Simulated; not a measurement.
# What PBE and RPA@PBE cost for ZnBr2

ZnBr2 has 3 atoms, and is taken here as neutral and with spin multiplicity 3, which need not be its ground state. A run at the RPA@PBE/def2-TZVP level (144 basis functions) took 3.0 s, on 4 threads of an Arm Neoverse V2, building on an earlier run. Every run below took under ten seconds.

Neighbour distances: Br–Br 2.92 Å, Zn–Br 2.50 Å. Single points, computed with an electronic-structure code. Settings: unrestricted; no search from other starts. Each run used 4 threads of an Arm Neoverse V2.

| Method | Basis | Energy (hartree) | Correlation energy (hartree) | Wall time | Notes |
| --- | --- | --- | --- | --- | --- |
| PBE-D4 | def2-TZVP (144 functions) | −6926.68146 | – | 1.8 s | started from an earlier run |
| revPBE-D4 | def2-TZVP (144 functions) | −6927.16306 | – | 1.9 s | started from an earlier run |
| B97M-V | def2-TZVP (144 functions) | −6926.42794 | – | 8.0 s | started from an earlier run |
| r²SCAN-D4 | def2-TZVP (144 functions) | −6927.67472 | – | 4.8 s | started from an earlier run |
| HF | STO-3G (54 functions) | −6846.86724 | – | 1.9 s |  |
| CAM-B3LYP-D4 | def2-TZVP (144 functions) | −6928.07622 | – | 4.1 s | started from an earlier run |
| HSE06-D4 | def2-TZVP (144 functions) | −6926.88206 | – | 3.3 s | started from an earlier run |
| PBE0-D4 | def2-TZVP (144 functions) | −6926.87428 | – | 3.5 s | started from an earlier run |
| MP2 | def2-TZVP (144 functions) | −6923.59722 | −0.93708 | 2.6 s | 27 frozen orbitals; started from an earlier run |
| RPA@PBE | def2-TZVP (144 functions) | −6923.89970 | −1.31391 | 3.0 s | 27 frozen orbitals; started from an earlier run |

No ratio to PBE-D4/def2-TZVP is drawn for the higher levels, because of a start from an earlier run.

The RPA@PBE/def2-TZVP run was launched with `dft run in.yaml --threads 4 --pin off --events-out ev --progress --plain --max-ram 3916MiB`.

Each time is the wall time of a single run on a host shared with other jobs, which makes it rough. The program was a development build of December 2026, and later builds may differ in speed. The results hold for the settings shown, and need not be converged.
